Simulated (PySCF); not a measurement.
# What OLYP and PBE0 cost for C5H7BN

C5H7BN (SMILES B[n+]1ccccc1) has 14 atoms, and is taken here with a charge of +1 and with spin multiplicity 1. An NMR calculation at the PBE0/pcSseg-1 level (154 basis functions) finished in 16 s in PySCF, on 1 thread of an Arm Neoverse V1. Every run below took under a minute.

Neighbour distances include: C–N 1.35 Å, B–N 1.47 Å, C–C 1.38 to 1.39 Å, C–H 1.08 Å. NMR calculations, run with PySCF 2.14.0 (with in-house routines). Settings: density fitting. Hardware for each run: 1 thread of an Arm Neoverse V1.
- OLYP (pcSseg-1, 154 functions): 24 s; mean C shielding 39.0 ppm, mean H shielding 23.41 ppm, HOMO–LUMO gap 3.82 eV
- LC-ωPBE (aug-cc-pVDZ, 224 functions): 49 s; mean C shielding 51.3 ppm, mean H shielding 23.08 ppm, HOMO–LUMO gap 10.27 eV
- PBE0 (pcSseg-1, 154 functions; also field gradients): 16 s; mean C shielding 34.5 ppm, mean H shielding 23.21 ppm, HOMO–LUMO gap 5.65 eV

No ratio to OLYP/pcSseg-1 is drawn for LC-ωPBE/aug-cc-pVDZ or PBE0/pcSseg-1, since the runs differ in settings.

Times are wall-clock times, each measured once on a host shared with other jobs, which makes it rough. The results hold for the settings shown, and need not be converged.
